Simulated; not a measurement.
# What RPBE and RPA@HF cost for CHAlSSe

CHAlSSe has 5 atoms, and is taken here with a charge of +1 and with spin multiplicity 2. A run at the RPA@HF/def2-TZVPD level (192 basis functions) took 47 s, on 2 threads of an Arm Neoverse V1.

Neighbour distances include: C–Se 1.75 Å, Al–S 2.15 Å, C–S 1.80 Å, Al–C 1.90 Å. Single points, run with an electronic-structure code. Hardware for each run: 2 threads of an Arm Neoverse V1.
- RPBE (cc-pVTZ-DK, 155 functions; restricted open-shell): 11 s; energy −3110.37511 hartree
- ωB97M-V (aug-cc-pVDZ, 122 functions; unrestricted; also forces): 2.7 min; energy −3080.37025 hartree
- RPA@HF (def2-TZVPD, 192 functions; 20 frozen orbitals; unrestricted; density fitting): 47 s; energy −3078.19178 hartree, correlation energy −0.69549 hartree

No ratio to RPBE/cc-pVTZ-DK is drawn for ωB97M-V/aug-cc-pVDZ or RPA@HF/def2-TZVPD, since the runs differ in settings.

The RPA@HF/def2-TZVPD run was launched with `dft run in.yaml --threads 2 --pin off --events-out ev --progress --plain --max-ram 4352MiB`.

Times are wall-clock times, each measured once on a shared host, where other jobs can slow it. The program was a development build of December 2026, and later builds may differ in speed. Unless noted, its times include a search for a lower state from other starts. The results hold for the settings shown, and need not be converged.
